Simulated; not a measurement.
# Timings for CuGa47N48: PBE, HSE06 and more

The system is a supercell of composition CuGa47N48. A run at the HSE06 level (96 atoms, 1×1×1 shifted k mesh) took 2.2 min, on one NVIDIA H100 GPU and 4 threads of an AMD EPYC 7R13 (Zen 3), building on an earlier run. Every run below took under five minutes.

Cell: 96 atoms, edges of 11.150, 11.150 and 10.487 Å, angles of 90°, 90° and 120°, 11.76 Å³ per atom. Single points with forces, computed with an electronic-structure code. Settings: a 1×1×1 shifted k mesh; spin-polarised; total moment held. Hardware for each run: one NVIDIA H100 GPU and 4 threads of an AMD EPYC 7R13 (Zen 3).
- PBE (plane waves to 420 eV with PAW (an earlier set); started from an earlier run): 4.0 s; gap 0.17 eV, largest force 0.009 eV/Å, net moment 2.00 μB
- r²SCAN (plane waves to 500 eV with PAW (an earlier set)): 10 s; gap 0.44 eV, largest force 0.203 eV/Å, net moment 2.00 μB
- HSE06 (plane waves to 420 eV with PAW (an earlier set); started from an earlier run; also populations, field gradients and analysis of states): 2.2 min; gap 1.44 eV, largest force 0.264 eV/Å, net moment 2.00 μB

No ratio to PBE is drawn for r²SCAN or HSE06, since the runs differ in settings. The gap is 1.27 eV wider with HSE06 than with PBE.

Another structure of this composition, at the start: 96 atoms, edges of 9.548, 11.025 and 10.371 Å, angles of 90°, 11.37 Å³ per atom. Relaxation of the atoms, computed with an electronic-structure code. Further output: populations and analysis of states. Settings: plane waves to 420 eV with PAW; a 1×1×1 shifted k mesh; spin-polarised; symmetry off. HSE06 took 3.4 min on one NVIDIA GB200 GPU and 8 threads of an Arm Neoverse V2. Result: gap 1.59 eV, net moment 2.00 μB.

The HSE06 (relaxation) run was launched with `dft run in.yaml --threads 8 --pin off --max-ram 118750MiB --runs-dir r --events-out ev --progress --plain --backend cuda --devices 0, --max-vram 170GiB`.

Times are wall-clock times, each measured once on a host shared with other jobs, which makes it rough. Other jobs may have used the GPU too. The times of the program are those of a development build of December 2026. With spin, its times can include a search for a lower state. Gaps lie between the cell's highest filled and lowest empty level on the k mesh. The results hold for the settings shown, and need not be converged.
